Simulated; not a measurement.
# The cost of calculations on Ti14W

The system is a supercell of composition Ti14W. A run at the r²SCAN level (15 atoms, 4×4×2 k mesh) took 34 s, on 8 threads of an Arm Neoverse V1. Every run below took under a minute.

Cell: 15 atoms, edges of 5.879, 5.879 and 9.297 Å, angles of 90°, 90° and 120°, 18.55 Å³ per atom. Single points with forces, computed with an electronic-structure code. Settings: a 4×4×2 k mesh; no spin polarisation. Each one ran with 8 threads of an Arm Neoverse V1.

| Method | Basis | Gap (eV) | Largest force (eV/Å) | Wall time |
| --- | --- | --- | --- | --- |
| LDA | PAW (an earlier set), 420 eV | none | 0.213 | 14 s |
| PBEsol | PAW (an earlier set), 420 eV | none | 0.118 | 15 s |
| r²SCAN | PAW (an earlier set), 500 eV | none | 0.120 | 34 s |

No ratio to LDA is drawn for r²SCAN, since the runs differ in settings.

The r²SCAN run was launched with `dft run input.yaml --threads 8 --pin off --max-ram 19783MiB --backend cpu --events-out ev --progress --plain --runs-dir out`.

Times are wall-clock times, each measured once on a host shared with other jobs, which makes it rough. The times of the program are those of a development build of December 2026. The results hold for the settings shown, and need not be converged.
